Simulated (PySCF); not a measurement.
# How long does CAM-B3LYP take for LaH2O2?

LaH2O2 has 5 atoms, and is taken here with a charge of +1 and with spin multiplicity 1. A run at the CAM-B3LYP level (71 basis functions) needed 3.1 s in PySCF, on 2 threads of an Arm Neoverse V1, building on an earlier run. Every run below took under ten seconds.

Neighbour distances: La–O 2.07 Å, O–H 0.96 Å. Single points with forces, run with PySCF 2.14.0. Settings: La lcecp-1-SVP with ECP46, O def2-SVP, H def2-SVP (71 functions); density fitting; started from an earlier run. Hardware for each run: 2 threads of an Arm Neoverse V1.
- M06-L: 3.7 s; energy −183.00000 hartree, HOMO–LUMO gap 5.55 eV
- CAM-B3LYP: 3.1 s; energy −182.93417 hartree, HOMO–LUMO gap 8.93 eV

No cost ratio is given, because of a start from an earlier run.

The CAM-B3LYP run was launched with `OMP_NUM_THREADS=2 python run.py`.

Times are wall-clock times, each measured once on a host shared with other jobs, which makes it rough. Results belong to these settings; their convergence is not shown here.
